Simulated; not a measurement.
# What PBE and CCSD(T) cost for ZrHCl

ZrHCl has 3 atoms, and is taken here with a charge of +1 and with spin multiplicity 2. A run at the CCSD(T)/def2-QZVPP level (181 basis functions) took 23 s, on one NVIDIA H100 GPU and 2 threads of an AMD EPYC 7R13 (Zen 3). Every run below took under a minute.

Neighbour distances: Zr–Cl 2.38 Å, Zr–H 1.93 Å. Single points, run with an electronic-structure code. Settings: unrestricted; core potential.

| Method | Basis | Energy (hartree) | Correlation energy (hartree) | Wall time | Hardware | Notes |
| --- | --- | --- | --- | --- | --- | --- |
| PBE | def2-SVP (54 functions) | −507.19122 | – | 16 s | 1 thread, Arm Neoverse V2 |  |
| r²SCAN | def2-SVP (54 functions) | −507.36689 | – | 36 s | 1 thread, Arm Neoverse V2 |  |
| HF | def2-SVP (54 functions) | −506.21252 | – | 1.3 s | 1 thread, Arm Neoverse V2 |  |
| B3LYP | def2-SVP (54 functions) | −507.40911 | – | 13 s | 1 thread, Arm Neoverse V2 |  |
| PBE0 | def2-SVP (54 functions) | −507.21161 | – | 3.2 s | 1 thread, Arm Neoverse V2 |  |
| ωB97M-V | def2-SVP (54 functions) | −507.27128 | – | 19 s | 1 thread, Arm Neoverse V2 |  |
| B2PLYP | def2-SVP (54 functions) | −507.07395 | – | 6.0 s | 1 thread, Arm Neoverse V2 | 9 frozen orbitals |
| MP2 | def2-SVP (54 functions) | −506.51238 | −0.29986 | 2.1 s | 1 thread, Arm Neoverse V2 | 5 frozen orbitals |
| RPA@PBE | def2-SVP (54 functions) | −506.52322 | −0.34395 | 19 s | 1 thread, Arm Neoverse V2 | 9 frozen orbitals |
| CCSD(T) | def2-SVP (54 functions) | −506.42058 | −0.20806 | 9.5 s | 1 thread, Arm Neoverse V2 | 9 frozen orbitals |
| CCSD(T) | def2-QZVPP (181 functions) | −506.71010 | −0.30814 | 23 s | 1 × NVIDIA H100 + 2 threads, AMD EPYC 7R13 (Zen 3) | 9 frozen orbitals |
| CCSDT(Q) | def2-SVP (54 functions) | −506.42190 | −0.20938 | 58 s | 1 thread, Arm Neoverse V2 | 9 frozen orbitals |

No ratio to PBE/def2-SVP is drawn for the higher levels, because of different hardware or settings or searches for a lower state. CCSDT(Q)/def2-SVP lies 1.32 millihartree below CCSD(T)/def2-SVP.

The CCSD(T)/def2-QZVPP run was launched with `dft run in.yaml --threads 2 --pin off --events-out ev --progress --plain --max-ram 24576MiB --backend cuda --devices 0, --max-vram 18GiB`.

Times are wall-clock times, each measured once on a shared host, where other jobs can slow it. Other jobs may have used the GPU too. The program was a development build of December 2026, and later builds may differ in speed. Unless noted, its times include a search for a lower state from other starts. Results belong to these settings; their convergence is not shown here.
